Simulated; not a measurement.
# The cost of calculations on WSi23O48

The system is a supercell of composition WSi23O48 with a charge of +2 per cell. A run at the HSE06 level (72 atoms, 1×1×1 k mesh) took 27 s, on one NVIDIA H100 GPU and 4 threads of an AMD EPYC 7R13 (Zen 3). Every run below took under a minute.

Cell: 72 atoms, edges of 9.902, 9.902 and 10.886 Å, angles of 90°, 90° and 120°, 12.84 Å³ per atom. Single points with forces, populations and analysis of states, run with an electronic-structure code. Settings: no spin polarisation. Each one ran with one NVIDIA H100 GPU and 4 threads of an AMD EPYC 7R13 (Zen 3).

| Method | Basis | k mesh | Gap (eV) | Largest force (eV/Å) | Wall time | Notes |
| --- | --- | --- | --- | --- | --- | --- |
| PBE | PAW, 420 eV | 1×1×1 shifted | 2.87 | 0.268 | 5.5 s | symmetry off |
| PBEsol | PAW, 420 eV | 1×1×1 | 2.83 | 0.038 | 5.7 s |  |
| r²SCAN | PAW, 500 eV | 1×1×1 shifted | 3.20 | 0.216 | 8.5 s | symmetry off |
| HSE06 | PAW, 420 eV | 1×1×1 | 4.35 | 0.500 | 27 s |  |

No ratio to PBE is drawn for r²SCAN or HSE06, since the runs differ in settings. The gap is 1.52 eV wider with HSE06 than with PBEsol.

The HSE06 run was launched with `dft run in.yaml --threads 4 --pin off --max-ram 42750MiB --runs-dir r --events-out ev --progress --plain --backend cuda --devices 0, --max-vram 37GiB`.

Each time is the wall time of a single run on a host shared with other jobs, which makes it rough. Other jobs may have used the GPU too. The program was a development build of December 2026, and later builds may differ in speed. Gaps lie between the cell's highest filled and lowest empty level on the k mesh. The 1×1×1 mesh is coarse, and a denser one would cost more. The results hold for the settings shown, and need not be converged.
